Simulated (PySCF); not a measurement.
# Timings for C5H2F3O2: PBE and PBE0

C5H2F3O2 (SMILES O=C([O-])C#CCC(F)(F)F) has 12 atoms, and is taken here with a charge of −1 and with spin multiplicity 1. An NMR calculation at the PBE0/pcSseg-1 level (180 basis functions) finished in 21 s in PySCF, on 1 thread of an Intel Xeon Platinum 8559C (Emerald Rapids).

Neighbour distances: C–F 1.34 to 1.36 Å, C–O 1.23 Å, C–C 1.20 to 1.54 Å, C–H 1.09 to 1.10 Å. NMR calculations, computed with PySCF 2.14.0 (with in-house routines). Settings: density fitting.

| Method | Basis | Mean C shielding (ppm) | Mean H shielding (ppm) | HOMO–LUMO gap (eV) | Wall time | Hardware | Notes |
| --- | --- | --- | --- | --- | --- | --- | --- |
| PBE | MINI (52 functions) | 160.7 | 27.78 | 3.04 | 13 s | 1 thread, Intel Xeon Platinum 8259CL (Cascade Lake) |  |
| PBE0 | pcSseg-1 (180 functions) | 90.7 | 28.65 | 6.09 | 21 s | 1 thread, Intel Xeon Platinum 8559C (Emerald Rapids) | also field gradients |

No ratio is drawn from the two times, since the runs differ in hardware and settings.

Times are wall-clock times, each measured once on a shared host, where other jobs can slow it. Results belong to these settings; their convergence is not shown here.
